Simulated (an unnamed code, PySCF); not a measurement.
How long does CCSD(T) take for C6H4N2Se?

C6H4N2Se (SMILES N#CC1=CCC(C#N)[Se]1) has 13 atoms, and is taken here as neutral and with spin multiplicity 1. A run at the CCSD(T)/def2-SVP level (164 basis functions) took 39 s in the unnamed code, on 2 threads of an Intel Xeon 6975P-C (Granite Rapids).

Neighbour distances: C–Se 1.91 to 1.98 Å, C–N 1.16 Å, C–C 1.34 to 1.54 Å, C–H 1.09 to 1.11 Å. Single points, computed with the unnamed code. Each one ran with 2 threads of an Intel Xeon 6975P-C (Granite Rapids).

Method   Basis                       Energy (hartree)  Correlation energy (hartree)  Wall time  Notes
MP2      def2-TZVPP (352 functions)  −2739.93489       −1.58176                      17 s       17 frozen orbitals
CCSD(T)  def2-SVP (164 functions)    −2739.07655       −1.40633                      39 s       17 frozen orbitals

No ratio is drawn from the two times, since the runs differ in settings.

Another geometry was used too. Neighbour distances: C–Se 1.92 to 2.02 Å, C–N 1.14 to 1.15 Å, C–C 1.34 to 1.54 Å, C–H 1.08 to 1.10 Å. TDDFT calculation with polarisability, run with PySCF 2.14.0 (with in-house routines). Settings: def2-SVPD (233 functions); density fitting; PBE0 (6 singlets and 2 triplets). Result: lowest singlet excitation 3.73 eV, HOMO–LUMO gap 5.03 eV.

Another geometry was used too. Neighbour distances: C–Se 1.92 to 2.03 Å, C–N 1.14 to 1.15 Å, C–C 1.34 to 1.54 Å, C–H 1.08 to 1.10 Å. Single point, computed with the unnamed code. Settings: def2-SVP (164 functions); no search from other starts. r²SCAN-D4 took 2.2 s on 2 threads of an Intel Xeon 6975P-C (Granite Rapids). Result: energy −2741.29077 hartree, HOMO–LUMO gap 3.44 eV.

The CCSD(T)/def2-SVP run was launched with:
    dft run input.yaml --threads 2 --pin off --max-ram 5220MiB --events-out events.jsonl --progress --plain --runs-dir runs

Each time is the wall time of a single run on a host shared with other jobs, which makes it rough. The times of the unnamed code are those of a development build of December 2026. Unless noted, its times include a search for a lower state from other starts. Results belong to these settings; their convergence is not shown here.
